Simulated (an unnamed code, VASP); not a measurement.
Nd3In: results and run times by method

The system is a crystal of composition Nd3In. A run at the r²SCAN level (4 atoms, 5×5×5 k mesh) needed 46 min in VASP, with 1 MPI rank on an Intel Xeon.

Starting cell: 4 atoms, space group Pm-3m, edges of 4.930 Å, angles of 90°, 29.95 Å³ per atom. Relaxation of cell and atoms, computed with the unnamed code. Settings: plane waves to 660 eV with PAW (another set); a 10×10×10 k mesh; no spin polarisation; PBE. Result: relaxed volume 30.95 Å³/atom, no gap.

Another cell: 4 atoms, space group Pm-3m, edges of 4.940 Å, angles of 90°, 30.14 Å³ per atom. Single point with populations and fields on a grid, computed with VASP 6.6.1. Settings: plane waves to 800 eV with PAW (In_d, Nd); a 5×5×5 k mesh; spin-polarised. r²SCAN took 46 min with 1 MPI rank on an Intel Xeon. Result: no gap, pressure 1.4 GPa, net moment 11.75 μB.

The time of r²SCAN includes a first step with PBE, which took 13 min.

Each step of the r²SCAN run was launched with:
    mpirun -np 1 vasp_std > vasp.out

Each time is the wall time of a single run on a shared host, where other jobs can slow it. The unnamed code was a development build of December 2026. Some runs may not have reached the lowest state. The results hold for the settings shown, and need not be converged.
